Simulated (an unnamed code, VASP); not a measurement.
# NiO at 7 levels of theory: results, times and hardware

The system is a crystal of composition NiO. A run at the B3LYP level (2 atoms, 6×6×5 k mesh) finished in 1.8 min in the unnamed code, on one NVIDIA H100 GPU and 2 threads of an AMD EPYC 7R13 (Zen 3).

Cell: 2 atoms, space group P-6m2, edges of 2.783, 2.783 and 2.716 Å, angles of 90°, 90° and 120°, 9.11 Å³ per atom. Single points with forces and stress, run with the unnamed code. Settings: spin-polarised.

| Method | Basis | k mesh | Gap (eV) | Pressure (GPa) | Largest force (eV/Å) | Net moment (μB) | Wall time | Hardware | Notes |
| --- | --- | --- | --- | --- | --- | --- | --- | --- | --- |
| PBE | PAW, 420 eV | 11×11×10 | none | 5.1 | 0.000 | 1.88 | 18 s | 2 threads, Arm Neoverse V2 |  |
| r²SCAN+U | PAW, 500 eV | 8×8×7 | 1.96 | 9.6 | 1.237 | 2.00 | 41 s | 2 threads, Arm Neoverse V2 | U = 3 eV on Ni |
| HF | PAW, 420 eV | 6×6×5 | 11.66 | 17.0 | 0.000 | 2.00 | 35 s | 1 × NVIDIA H100 + 2 threads, AMD EPYC 7R13 (Zen 3) |  |
| B3LYP | PAW, 420 eV | 6×6×5 | 1.56 | 11.1 | 0.000 | 2.00 | 1.8 min | 1 × NVIDIA H100 + 2 threads, AMD EPYC 7R13 (Zen 3) |  |
| HSE06 | PAW, 420 eV | 6×6×5 | 1.72 | 3.9 | 0.000 | 2.00 | 66 s | 1 × NVIDIA H100 + 2 threads, AMD EPYC 7R13 (Zen 3) | also bands on a path |
| PBE0 | PAW, 420 eV | 6×6×5 | 2.49 | 3.8 | 0.000 | 2.00 | 30 s | 1 × NVIDIA H100 + 2 threads, AMD EPYC 7R13 (Zen 3) | also fields on a grid |

No ratio to PBE is drawn for the higher levels, since the runs differ in hardware or settings.

The cell is the same as above. Single points with forces, stress and populations, computed with VASP 6.6.1. Settings: spin-polarised.

| Method | Basis | k mesh | Gap (eV) | Pressure (GPa) | Net moment (μB) | Hardware | Notes |
| --- | --- | --- | --- | --- | --- | --- | --- |
| PBE | PAW (Ni_sv_GW, O), 600 eV | 11×11×10 | none | 2.8 | 1.88 | 1 MPI rank, Intel Xeon Platinum 8559C (Emerald Rapids) |  |
| r²SCAN+U | PAW (Ni, O), 520 eV | 8×8×7 | 0.81 | 0.7 | 2.00 | 1 MPI rank, Intel Xeon Platinum 8488C (Sapphire Rapids) | U = 3 eV on Ni |
| HF | PAW (Ni, O), 520 eV | 6×6×5 | 11.70 | 17.8 | 2.00 | 1 MPI rank, virtual AMD Turin | also fields on a grid |
| HSE06 | PAW (Ni, O), 520 eV | 6×6×5 | 1.63 | 4.1 | 2.00 | 1 MPI rank, virtual AMD Turin |  |

The starting cell is the same as above. Relaxations of cell and atoms, computed with the unnamed code. Settings: plane waves to 420 eV with PAW; spin-polarised.

| Method | k mesh | Relaxed volume (Å³/atom) | Gap (eV) | Net moment (μB) | Wall time | Hardware |
| --- | --- | --- | --- | --- | --- | --- |
| revPBE-D4 | 11×11×10 | 9.25 | none | 1.94 | 64 s | 2 threads, Intel Xeon at 2.7 GHz |
| PBE0 | 6×6×5 | 9.32 | 2.63 | 2.00 | 3.9 min | 1 × NVIDIA H100 + 2 threads, AMD EPYC 7R13 (Zen 3) |

No ratio is drawn from the two times, since the runs differ in hardware and settings.

Each step of the HSE06 (VASP) run was launched with `mpirun -np 1 vasp_std > vasp.out`.

Each time is the wall time of a single run on a shared host, where other jobs can slow it. Other jobs may have used the GPU too. The unnamed code was a development build of December 2026, and later builds may differ in speed. With spin, its times can include a search for a lower state. Gaps are read on the k mesh, which can miss the band edges. Some runs may not have reached the lowest state. Results belong to these settings; their convergence is not shown here.
